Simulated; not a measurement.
# How long does PBE0 take for Na2Sn?

Na2Sn has 3 atoms, and is taken here with a charge of +1 and with spin multiplicity 2. A run at the PBE0-D4/def2-TZVP level (114 basis functions) took 4.5 s, on 4 threads of an Arm Neoverse V2, building on an earlier run. Every run below took under ten seconds.

Neighbour distances: Na–Sn 3.14 Å. Single points, computed with an electronic-structure code. Settings: def2-TZVP (114 functions); unrestricted; no search from other starts; core potential; started from an earlier run. Each one ran with 4 threads of an Arm Neoverse V2.
- PBE-D4: 3.0 s; energy −538.46590 hartree
- PBE0-D4: 4.5 s; energy −538.50409 hartree

No ratio is drawn from the two times, because of a start from an earlier run. ⟨S²⟩ of the unrestricted determinant reaches 1.43, against 0.75 for a pure spin state.

The PBE0-D4 run was launched with `dft run in.yaml --threads 4 --pin off --events-out ev --progress --plain --max-ram 3916MiB`.

Each time is the wall time of a single run on a host shared with other jobs, which makes it rough. The program was a development build of December 2026, and later builds may differ in speed. The results hold for the settings shown, and need not be converged.
